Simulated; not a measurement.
What PBE and r²SCAN cost for NiCu2

The system is a crystal of composition NiCu2. A run at the r²SCAN level (6 atoms, 18×18×4 k mesh) took 8.1 min, on 4 threads of an AMD EPYC 7R43 (Zen 3).

Cell: 6 atoms, space group P-3m1, edges of 2.530, 2.530 and 12.535 Å, angles of 90°, 90° and 120°, 11.58 Å³ per atom. Single points with forces, stress and populations, computed with an electronic-structure code. Settings: spin-polarised. Each run used 4 threads of an AMD EPYC 7R43 (Zen 3).

Method  Basis        k mesh   Gap (eV)  Pressure (GPa)  Largest force (eV/Å)  Net moment (μB)  Wall time  Notes
LDA     PAW, 420 eV  18×18×4  none      −15.0           0.050                 0.85             68 s       also bands on a path, DOS, Bader charges and fields on a grid
PBE     PAW, 420 eV  6×6×2    none      0.1             0.062                 0.74             5.2 s
r²SCAN  PAW, 500 eV  18×18×4  none      −6.5            0.195                 1.32             8.1 min    also bands on a path, DOS and Bader charges

No ratio to PBE is drawn for r²SCAN, since the runs differ in settings.

The r²SCAN run was launched with:
    dft run input.yaml --threads 4 --pin off --max-ram 8192MiB --backend cpu --events-out ev --progress --plain --runs-dir out

Each time is the wall time of a single run on a host shared with other jobs, which makes it rough. The times of the program are those of a development build of December 2026. With spin, its times can include a search for a lower state. The 6×6×2 mesh is coarse, and a denser one would cost more. Some runs may not have reached the lowest state. The results hold for the settings shown, and need not be converged.
